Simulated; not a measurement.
# C2H5GaGe at 2 levels of theory: results, times and hardware

C2H5GaGe has 9 atoms, and is taken here as neutral and with spin multiplicity 1. A run at the r²SCAN-D4/def2-SVP level (117 basis functions) finished in 2.8 s, on 2 threads of an Intel Xeon Platinum 8375C (Ice Lake).

Neighbour distances: Ge–C 2.03 Å, C–C 1.33 Å, Ge–H 1.77 Å, C–H 1.09 Å. No bond of normal length joins C2H5Ge and Ga, which come within 2.27 Å. Single points, computed with an electronic-structure code. Each one ran with 2 threads of an Intel Xeon Platinum 8375C (Ice Lake).
- r²SCAN-D4 (def2-SVP, 117 functions; no search from other starts): 2.8 s; energy −4080.39153 hartree, HOMO–LUMO gap 3.13 eV
- HF (STO-3G, 51 functions): 2.5 s; energy −4030.14056 hartree

No cost ratio is given, since the runs differ in settings.

The r²SCAN-D4/def2-SVP run was launched with `dft run input.yaml --threads 2 --pin off --max-ram 4350MiB --events-out events.jsonl --progress --plain --runs-dir runs`.

Each time is the wall time of a single run on a shared host, where other jobs can slow it. The program was a development build of December 2026, and later builds may differ in speed. Unless noted, its times include a search for a lower state from other starts. Results belong to these settings; their convergence is not shown here.
